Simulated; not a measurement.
# W3Si3 at 6 levels of theory: results, times and hardware

W3Si3 has 6 atoms, and is taken here with a charge of −1 and with spin multiplicity 2. A run at the MP2/def2-TZVPD level (258 basis functions) took 18 s, on 4 threads of an Arm Neoverse V2, building on an earlier run. Every run below took under five minutes.

Neighbour distances: W–W 2.23 to 3.48 Å, W–Si 2.35 to 2.79 Å, Si–Si 2.69 Å. Single points, computed with an electronic-structure code. Settings: def2-TZVPD (258 functions); unrestricted; no search from other starts; core potential; started from an earlier run. Hardware for each run: 4 threads of an Arm Neoverse V2.
- PBE-D4 (also forces): 33 s; energy −1069.46582 hartree
- r²SCAN-D4: 83 s; energy −1069.75313 hartree
- PBE0-D4: 48 s; energy −1069.32325 hartree
- r²SCANh-D4: 2.1 min; energy −1069.66236 hartree
- ωB97X-V: 1.7 min; energy −1069.33359 hartree
- MP2 (15 frozen orbitals): 18 s; energy −1067.23310 hartree, correlation energy −1.41350 hartree

No ratio to PBE-D4 is drawn for the higher levels, since the runs differ in settings. ⟨S²⟩ of the unrestricted determinant reaches 6.40, against 0.75 for a pure spin state.

The MP2 run was launched with `dft run in.yaml --threads 4 --pin off --events-out ev --progress --plain --max-ram 4787MiB`.

Times are wall-clock times, each measured once on a host shared with other jobs, which makes it rough. The program was a development build of December 2026, and later builds may differ in speed. The results hold for the settings shown, and need not be converged.
